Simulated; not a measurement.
# How long does PBE0 take for SnN2F?

SnN2F (SMILES [F][Sn]1=[N][N-]1) has 4 atoms, and is taken here with a charge of −1 and with spin multiplicity 3, which need not be its ground state. A run at the PBE0/def2-TZVPD level (170 basis functions) finished in 46 s, on 1 thread of an Arm Neoverse V2. Every run below took under a minute.

Neighbour distances: Sn–F 2.09 Å, Sn–N 2.48 Å, N–N 1.16 Å. Single point, computed with an electronic-structure code. Settings: def2-TZVPD (170 functions); unrestricted; core potential. PBE0 took 46 s on 1 thread of an Arm Neoverse V2. Result: energy −423.54917 hartree.

Another geometry was used too. Neighbour distances: Sn–F 2.25 Å, Sn–N 2.21 Å, N–N 1.21 Å. Single point, run with an electronic-structure code. Settings: def2-SVPD (95 functions); unrestricted; no search from other starts; core potential. r²SCAN-D4 took 5.1 s on 1 thread of an Arm Neoverse V2. Result: energy −423.48504 hartree.

The PBE0/def2-TZVPD run was launched with `dft run input.yaml --threads 1 --pin off --max-ram 2610MiB --events-out events.jsonl --progress --plain --runs-dir runs`.

Each time is the wall time of a single run on a host shared with other jobs, which makes it rough. The program was a development build of December 2026, and later builds may differ in speed. Unless noted, its times include a search for a lower state from other starts. Results belong to these settings; their convergence is not shown here.
